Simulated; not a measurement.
CH5BFSi: results and run times by method

CH5BFSi (SMILES CB(F)[SiH2]) has 9 atoms, and is taken here as neutral and with spin multiplicity 2. A run at the CCSD(T)/def2-SVP level (85 basis functions) took 10 s, on 2 threads of an Arm Neoverse V1. Every run below took under a minute.

Neighbour distances include: B–Si 1.98 Å, B–F 1.34 Å, B–C 1.57 Å, Si–H 1.49 Å. Single points, run with an electronic-structure code. Settings: unrestricted. Hardware for each run: 2 threads of an Arm Neoverse V1.

Method   Basis                       Energy (hartree)  Correlation energy (hartree)  Wall time  Notes
MP2      def2-TZVPP (205 functions)  −454.55876        −0.62866                      4.5 s      8 frozen orbitals
CCSD(T)  def2-SVP (85 functions)     −454.18720        −0.55431                      10 s       8 frozen orbitals

No cost ratio is given, since the runs differ in settings.

Another geometry was used too. Neighbour distances include: B–Si 1.90 Å, B–F 1.35 Å, B–C 1.59 Å, Si–H 1.46 Å. Single point, computed with an electronic-structure code. Settings: def2-SVP (85 functions); unrestricted; no search from other starts. r²SCAN-D4 took 2.1 s on 2 threads of an Arm Neoverse V1. Result: energy −454.97546 hartree.

The CCSD(T)/def2-SVP run was launched with:
    dft run input.yaml --threads 2 --pin off --max-ram 4350MiB --events-out events.jsonl --progress --plain --runs-dir runs

Times are wall-clock times, each measured once on a shared host, where other jobs can slow it. The times of the program are those of a development build of December 2026. Unless noted, its times include a search for a lower state from other starts. The results hold for the settings shown, and need not be converged.
